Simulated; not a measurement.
# The cost of calculations on Na8P

Na8P has 9 atoms, and is taken here with a charge of −1 and with spin multiplicity 1. A run at the CCSD(T)/def2-SVPD level (168 basis functions) finished in 4.8 min, on 4 threads of an Arm Neoverse V1, building on an earlier run. Every run below took under five minutes.

Neighbour distances: Na–P 2.67 to 2.80 Å, Na–Na 3.31 to 4.03 Å. Single points, run with an electronic-structure code. Settings: no search from other starts. Hardware for each run: 4 threads of an Arm Neoverse V1.

| Method | Basis | Energy (hartree) | Correlation energy (hartree) | HOMO–LUMO gap (eV) | Wall time | Notes |
| --- | --- | --- | --- | --- | --- | --- |
| LDA | def2-TZVPD (323 functions) | −1631.85034 | – | 0.63 | 8.0 s | started from an earlier run |
| PBE-D4 | def2-TZVPD (323 functions) | −1638.78408 | – | 0.63 | 16 s | started from an earlier run; also forces |
| B97M-V | def2-TZVPD (323 functions) | −1639.44557 | – | 0.59 | 51 s | started from an earlier run |
| r²SCAN-D4 | def2-TZVPD (323 functions) | −1639.57074 | – | 0.73 | 29 s | started from an earlier run |
| HF | STO-3G (81 functions) | −1613.95034 | – | 3.78 | 0.56 s |  |
| LC-ωPBE | def2-TZVPD (323 functions) | −1639.16193 | – | 3.17 | 19 s | started from an earlier run |
| PBE0-D4 | def2-TZVPD (323 functions) | −1638.91569 | – | 1.34 | 25 s | started from an earlier run |
| MP2 | def2-TZVPD (323 functions) | −1637.26957 | −1.60298 | – | 32 s | 13 frozen orbitals; started from an earlier run |
| CCSD(T) | def2-SVPD (168 functions) | −1635.40272 | −0.31083 | – | 4.8 min | 13 frozen orbitals; started from an earlier run |

No ratio to PBE-D4/def2-TZVPD is drawn for the higher levels, since the runs differ in settings. The highest filled level lies above zero in at least one run, where the extra charge is then held only by the finite basis.

The CCSD(T)/def2-SVPD run was launched with `dft run in.yaml --threads 4 --pin off --events-out ev --progress --plain --max-ram 4787MiB`.

Each time is the wall time of a single run on a host shared with other jobs, which makes it rough. The program was a development build of December 2026, and later builds may differ in speed. The results hold for the settings shown, and need not be converged.
